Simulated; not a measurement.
# Timings for MgInH2SeO: r²SCAN, CCSD(T) and more

MgInH2SeO has 6 atoms, and is taken here as neutral and with spin multiplicity 2. A run at the CCSD(T)/def2-SVP level (100 basis functions) needed 63 s, on 2 threads of an Arm Neoverse V1. Every run below took under five minutes.

Neighbour distances include: Mg–In 3.20 Å, In–O 2.30 Å, Mg–Se 2.46 Å, Mg–O 1.93 Å. Single points, computed with an electronic-structure code. Settings: unrestricted; core potential. Each run used 2 threads of an Arm Neoverse V1.

| Method | Basis | Energy (hartree) | Correlation energy (hartree) | Wall time | Notes |
| --- | --- | --- | --- | --- | --- |
| MP2 | def2-TZVPP (189 functions) | −2865.81421 | −0.96316 | 54 s | 15 frozen orbitals |
| CCSD(T) | def2-SVP (100 functions) | −2864.93864 | −0.55524 | 63 s | 15 frozen orbitals |

No cost ratio is given, since the runs differ in settings.

Another geometry was used too. Neighbour distances include: Mg–In 3.28 Å, In–O 2.16 Å, Mg–Se 2.42 Å, Mg–O 2.00 Å. Single point, run with an electronic-structure code. Settings: def2-SVP (100 functions); unrestricted; no search from other starts; core potential. r²SCAN-D4 took 7.5 s on 2 threads of an Arm Neoverse V1. Result: energy −2867.85210 hartree.

The CCSD(T)/def2-SVP run was launched with `dft run input.yaml --threads 2 --pin off --max-ram 4350MiB --events-out events.jsonl --progress --plain --runs-dir runs`.

Times are wall-clock times, each measured once on a shared host, where other jobs can slow it. The times of the program are those of a development build of December 2026. Unless noted, its times include a search for a lower state from other starts. Results belong to these settings; their convergence is not shown here.
